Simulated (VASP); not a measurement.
# The cost of calculations on HfRu14

The system is a supercell of composition HfRu14. A run at the r²SCAN level (15 atoms, 4×4×2 k mesh) needed 29 min in VASP, with 1 MPI rank on an Intel Xeon.

Cell: 15 atoms, edges of 5.445, 5.445 and 8.574 Å, angles of 90°, 90° and 120°, 14.68 Å³ per atom. Single points with forces and stress, run with VASP 6.6.1. Settings: a 4×4×2 k mesh; no spin polarisation. Each one ran with 1 MPI rank on an Intel Xeon.
- PBE (plane waves to 400 eV with PAW (Hf_pv, Ru_pv)): 9.2 min; no gap, pressure 1.4 GPa, largest force 0.058 eV/Å
- PBEsol (plane waves to 400 eV with PAW (Hf_pv, Ru_pv)): 9.6 min; no gap, pressure −8.1 GPa, largest force 0.150 eV/Å
- r²SCAN (plane waves to 440 eV with PAW (Hf_pv, Ru_pv); also fields on a grid): 29 min; no gap, pressure −2.5 GPa, largest force 0.086 eV/Å

No ratio to PBE is drawn for r²SCAN, since the runs differ in settings. The time of r²SCAN includes a first step with PBE, which took 11 min.

Each step of the r²SCAN run was launched with `mpirun -np 1 vasp_std > vasp.out`.

Times are wall-clock times, each measured once on a shared host, where other jobs can slow it. The results hold for the settings shown, and need not be converged.
